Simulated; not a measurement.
# The cost of calculations on Ru3Rh

The system is a crystal of composition Ru3Rh. A relaxation of cell and atoms at the r²SCAN level (8 atoms, 12×12×10 k mesh) finished in 6.3 min, on 1 thread of a virtual AMD Turin (Zen 5). Every run below took under ten minutes.

Starting cell: 8 atoms, space group P6_3/mmc, edges of 5.411, 5.411 and 4.285 Å, angles of 90°, 90° and 120°, 13.58 Å³ per atom. Relaxations of cell and atoms, computed with an electronic-structure code. Settings: no spin polarisation.
- PBE (plane waves to 420 eV with PAW; 6×6×4 mesh): 43 s on 1 thread of an Intel Xeon Platinum 8259CL (Cascade Lake); relaxed volume 13.84 Å³/atom, no gap
- r²SCAN (plane waves to 500 eV with PAW; 12×12×10 mesh): 6.3 min on 1 thread of a virtual AMD Turin (Zen 5); relaxed volume 13.53 Å³/atom, no gap

No ratio is drawn from the two times, since the runs differ in hardware and settings.

The r²SCAN run was launched with `dft run input.yaml --threads 1 --pin off --max-ram 3072MiB --backend cpu --events-out ev --progress --plain --runs-dir out`.

Each time is the wall time of a single run on a shared host, where other jobs can slow it. The program was a development build of December 2026, and later builds may differ in speed. The results hold for the settings shown, and need not be converged.
